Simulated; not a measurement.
# How long does PBE0 take for BGeH5O2?

BGeH5O2 (SMILES OB[O][GeH3]) has 9 atoms, and is taken here as neutral and with spin multiplicity 3, which need not be its ground state. A run at the PBE0/def2-TZVPD level (216 basis functions) took 70 s, on 2 threads of an Intel Xeon Platinum 8488C (Sapphire Rapids). Every run below took under five minutes.

Neighbour distances include: Ge–O 1.80 Å, B–O 1.35 to 1.36 Å, Ge–H 1.53 to 1.54 Å, O–H 0.96 Å. Single point, run with an electronic-structure code. Settings: def2-TZVPD (216 functions); unrestricted. PBE0 took 70 s on 2 threads of an Intel Xeon Platinum 8488C (Sapphire Rapids). Result: energy −2254.77016 hartree.

Another geometry was used too. Neighbour distances include: Ge–O 1.77 Å, B–O 1.34 to 1.36 Å, Ge–H 1.50 Å, O–H 0.96 Å. Single point, run with an electronic-structure code. Settings: def2-SVP (99 functions); unrestricted; no search from other starts. r²SCAN-D4 took 3.6 s on 2 threads of an Intel Xeon Platinum 8488C (Sapphire Rapids). Result: energy −2254.64696 hartree.

The PBE0/def2-TZVPD run was launched with `dft run input.yaml --threads 2 --pin off --max-ram 4350MiB --events-out events.jsonl --progress --plain --runs-dir runs`.

Times are wall-clock times, each measured once on a shared host, where other jobs can slow it. The program was a development build of December 2026, and later builds may differ in speed. Unless noted, its times include a search for a lower state from other starts. The results hold for the settings shown, and need not be converged.
